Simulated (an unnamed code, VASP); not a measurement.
# W3Ag4C4: results and run times by method

The system is an interface cell of composition W3Ag4C4. A run at the r²SCAN+rVV10 level (11 atoms, 15×15×1 k mesh) took 62 min in VASP, with 1 MPI rank on an Intel Xeon (Emerald Rapids).

Cell: 11 atoms, edges of 2.920, 2.920 and 29.798 Å, angles of 90°, 90° and 120°. Single point with forces and fields on a grid, run with the unnamed code. Settings: plane waves to 420 eV with PAW (an earlier set); a 21×21×1 k mesh; no spin polarisation; PBE. Result: no gap, largest force 0.063 eV/Å.

Another structure of this composition: 11 atoms, edges of 2.906, 2.906 and 29.082 Å, angles of 90°, 90° and 120°. Single point with forces and stress, run with VASP 6.6.1. Settings: plane waves to 580 eV with PAW (Ag, C, W_sv); a 15×15×1 k mesh; no spin polarisation. r²SCAN+rVV10 took 62 min with 1 MPI rank on an Intel Xeon (Emerald Rapids). Result: no gap, largest force 0.138 eV/Å.

The time of r²SCAN+rVV10 includes a first step with PBE, which took 30 min.

Each step of the r²SCAN+rVV10 run was launched with `mpirun -np 1 vasp_std > vasp.out`.

Times are wall-clock times, each measured once on a host shared with other jobs, which makes it rough. The unnamed code was a development build of December 2026. Results belong to these settings; their convergence is not shown here.
